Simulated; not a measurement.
# How long does r²SCAN take for SiNH2Se?

SiNH2Se (SMILES [SiH2]N=[Se]) has 5 atoms, and is taken here as neutral and with spin multiplicity 2. A run at the r²SCAN-D4/def2-SVP level (74 basis functions) needed 4.8 s, on 1 thread of an Intel Xeon Platinum 8259CL (Cascade Lake). Every run below took under ten seconds.

Neighbour distances: N–Se 1.78 Å, Si–N 1.62 Å, Si–H 1.45 to 1.46 Å. Single points, computed with an electronic-structure code. Settings: unrestricted. Each one ran with 1 thread of an Intel Xeon Platinum 8259CL (Cascade Lake).

| Method | Basis | Energy (hartree) | Wall time | Notes |
| --- | --- | --- | --- | --- |
| r²SCAN-D4 | def2-SVP (74 functions) | −2746.44095 | 4.8 s | no search from other starts |
| HF | STO-3G (34 functions) | −2713.97464 | 3.3 s |  |

No cost ratio is given, since the runs differ in settings. ⟨S²⟩ of the unrestricted determinant reaches 1.35, against 0.75 for a pure spin state.

The r²SCAN-D4/def2-SVP run was launched with `dft run input.yaml --threads 1 --pin off --max-ram 2610MiB --events-out events.jsonl --progress --plain --runs-dir runs`.

Each time is the wall time of a single run on a host shared with other jobs, which makes it rough. The times of the program are those of a development build of December 2026. Unless noted, its times include a search for a lower state from other starts. The results hold for the settings shown, and need not be converged.
